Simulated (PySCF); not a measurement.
# The cost of calculations on C2H3BCl3N

C2H3BCl3N has 10 atoms, and is taken here as neutral and with spin multiplicity 1. A run at the MP2/def2-SVP level (125 basis functions) finished in 31 s in PySCF, on 1 thread of an Intel Xeon 6975P-C (Granite Rapids).

Neighbour distances: B–Cl 1.84 Å, C–N 1.15 to 1.38 Å, B–C 1.55 Å, C–H 1.09 Å. Single points with forces, computed with PySCF 2.14.0. Each one ran with 1 thread of an Intel Xeon 6975P-C (Granite Rapids).
- PBE (def2-SVP, 125 functions): 53 s; energy −1536.99814 hartree, HOMO–LUMO gap 3.86 eV, dipole 8.27 D
- TPSS (6-31+G*, 144 functions): 1.7 min; energy −1538.34983 hartree, HOMO–LUMO gap 4.24 eV, dipole 8.64 D
- HF (def2-SVP, 125 functions): 11 s; energy −1534.66308 hartree, HOMO–LUMO gap 13.58 eV, dipole 8.98 D
- B3LYP (6-31G*, 123 functions; Cartesian functions): 54 s; energy −1538.30401 hartree, HOMO–LUMO gap 5.82 eV, dipole 8.83 D
- PBE0 (def2-SVP, 125 functions): 41 s; energy −1537.12764 hartree, HOMO–LUMO gap 6.21 eV, dipole 8.64 D
- MP2 (def2-SVP, 125 functions; 19 frozen orbitals): 31 s; energy −1535.57332 hartree, correlation energy −0.91024 hartree

At the same numerical settings on the same kind of machine, PBE0/def2-SVP took about 0.78 times as long as PBE/def2-SVP, and MP2/def2-SVP about 0.59 times. A ratio under one can come from fewer iterations or a quieter host. No ratio to PBE/def2-SVP is drawn for TPSS/6-31+G* or B3LYP/6-31G*, since the runs differ in settings.

The MP2/def2-SVP run was launched with `OMP_NUM_THREADS=1 python run.py`.

Times are wall-clock times, each measured once on a shared host, where other jobs can slow it. The results hold for the settings shown, and need not be converged.
